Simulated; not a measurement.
# Timings for MgIrZn2: PBE and r²SCAN

The system is a crystal of composition MgIrZn2. A relaxation of cell and atoms at the r²SCAN level (4 atoms, 14×14×14 k mesh) needed 90 s, on 1 thread of an Arm Neoverse V2.

Starting cell: 4 atoms, space group Fm-3m, edges of 4.384 Å, angles of 60°, 14.89 Å³ per atom. Relaxation of cell and atoms, computed with an electronic-structure code. Settings: plane waves to 500 eV with PAW; a 14×14×14 k mesh; no spin polarisation. r²SCAN took 90 s on 1 thread of an Arm Neoverse V2. Result: relaxed volume 14.42 Å³/atom, no gap.

Starting cell: 4 atoms, space group Fm-3m, edges of 4.340 Å, angles of 60°, 14.45 Å³ per atom. Relaxation of cell and atoms, computed with an electronic-structure code. Settings: plane waves to 420 eV with PAW; a 6×6×6 k mesh; no spin polarisation. PBE took 7.5 s on 1 thread of an Arm Neoverse V1. Result: relaxed volume 14.89 Å³/atom, no gap.

The r²SCAN run was launched with `dft run input.yaml --threads 1 --pin off --max-ram 2560MiB --backend cpu --events-out ev --progress --plain --runs-dir out`.

Times are wall-clock times, each measured once on a shared host, where other jobs can slow it. The program was a development build of December 2026, and later builds may differ in speed. Results belong to these settings; their convergence is not shown here.
